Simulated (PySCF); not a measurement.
# What HF and CCSD(T) cost for CH3P

CH3P (SMILES [CH2-][PH]) has 5 atoms, and is taken here with a charge of −1 and with spin multiplicity 2. A run at the CCSD(T)/ma-def2-TZVP level (94 basis functions) took 50 s in PySCF, on 1 thread of an Intel Xeon at 2.6 GHz.

Neighbour distances: C–P 1.76 Å, P–H 1.44 Å, C–H 1.10 Å. Single points, run with PySCF 2.14.0 (with in-house routines). Settings: ma-def2-TZVP (94 functions); unrestricted. Hardware for each run: 1 thread of an Intel Xeon at 2.6 GHz.

| Method | Energy (hartree) | Correlation energy (hartree) | Wall time | Notes |
| --- | --- | --- | --- | --- |
| HF | −380.31433 | – | 0.46 s | density fitting |
| ωB97X-D3(BJ) | −381.27901 | – | 2.3 s | density fitting |
| MP2 | −380.62805 | −0.31368 | 1.8 s | 6 frozen orbitals |
| CCSD(T) | −380.67738 | −0.36301 | 50 s | 6 frozen orbitals |

No ratio to HF is drawn for ωB97X-D3(BJ), MP2 or CCSD(T), because of different settings or a very short run. MP2 gives 86 % of the correlation energy of CCSD(T).

Times are wall-clock times, each measured once on a shared host, where other jobs can slow it. The results hold for the settings shown, and need not be converged.
